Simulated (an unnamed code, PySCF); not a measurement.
# Timings for C6H3F2N: CCSD(T) and more

C6H3F2N (SMILES N#CC#CC(=CF)CF) has 12 atoms, and is taken here as neutral and with spin multiplicity 1. A run at the CCSD(T)/def2-SVP level (141 basis functions) needed 36 s in the unnamed code, on 4 threads of an Arm Neoverse V2.

Neighbour distances: C–F 1.33 to 1.37 Å, C–N 1.15 Å, C–C 1.21 to 1.51 Å, C–H 1.08 to 1.10 Å. TDDFT calculations with polarisability, run with PySCF 2.14.0 (with in-house routines). Settings: density fitting. Each one ran with 1 thread of an Arm Neoverse V1.
- PBE (STO-3G, 48 functions; 3 singlets; Tamm–Dancoff): lowest singlet excitation 3.66 eV, HOMO–LUMO gap 3.54 eV
- PBE0 (def2-SVPD, 210 functions; 6 singlets and 2 triplets): lowest singlet excitation 4.57 eV, HOMO–LUMO gap 5.51 eV

Another geometry was used too. Neighbour distances: C–F 1.32 to 1.38 Å, C–N 1.17 Å, C–C 1.22 to 1.52 Å, C–H 1.09 to 1.10 Å. Single points, run with the unnamed code. Each run used 4 threads of an Arm Neoverse V2.
- MP2 (def2-TZVPP, 321 functions; 9 frozen orbitals): 9.6 s; energy −483.96256 hartree, correlation energy −1.60163 hartree
- CCSD(T) (def2-SVP, 141 functions; 9 frozen orbitals): 36 s; energy −483.15550 hartree, correlation energy −1.36476 hartree

No ratio is drawn from the two times, since the runs differ in settings.

Neighbour distances: C–F 1.33 to 1.37 Å, C–N 1.15 Å, C–C 1.21 to 1.51 Å, C–H 1.08 to 1.10 Å. Single point, run with the unnamed code. Settings: def2-SVP (141 functions); no search from other starts. r²SCAN-D4 took 1.7 s on 4 threads of an Arm Neoverse V2. Result: energy −484.14440 hartree.

The CCSD(T)/def2-SVP run was launched with `dft run input.yaml --threads 4 --pin off --max-ram 7830MiB --events-out events.jsonl --progress --plain --runs-dir runs`.

Each time is the wall time of a single run on a shared host, where other jobs can slow it. The unnamed code was a development build of December 2026, and later builds may differ in speed. Unless noted, its times include a search for a lower state from other starts. The results hold for the settings shown, and need not be converged.
